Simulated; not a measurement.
# CH4SiSn at 2 levels of theory: results, times and hardware

CH4SiSn (SMILES C=[SiH][SnH]) has 7 atoms, and is taken here as neutral and with spin multiplicity 1. A run at the r²SCAN-D4/def2-SVP level (78 basis functions) took 3.9 s, on 1 thread of an Intel Xeon at 2.5 GHz (Skylake/Cascade Lake).

Neighbour distances include: Sn–Si 2.54 Å, Si–C 1.77 Å, Sn–H 1.83 Å, Si–H 1.48 Å. Single points, run with an electronic-structure code. Each run used 1 thread of an Intel Xeon at 2.5 GHz (Skylake/Cascade Lake).
- r²SCAN-D4 (def2-SVP, 78 functions; no search from other starts; core potential): 3.9 s; energy −544.13229 hartree
- HF (STO-3G, 45 functions): 1.5 s; energy −6288.48304 hartree

No cost ratio is given, since the runs differ in settings.

The r²SCAN-D4/def2-SVP run was launched with `dft run input.yaml --threads 1 --pin off --max-ram 2610MiB --events-out events.jsonl --progress --plain --runs-dir runs`.

Each time is the wall time of a single run on a shared host, where other jobs can slow it. The times of the program are those of a development build of December 2026. Unless noted, its times include a search for a lower state from other starts. Results belong to these settings; their convergence is not shown here.
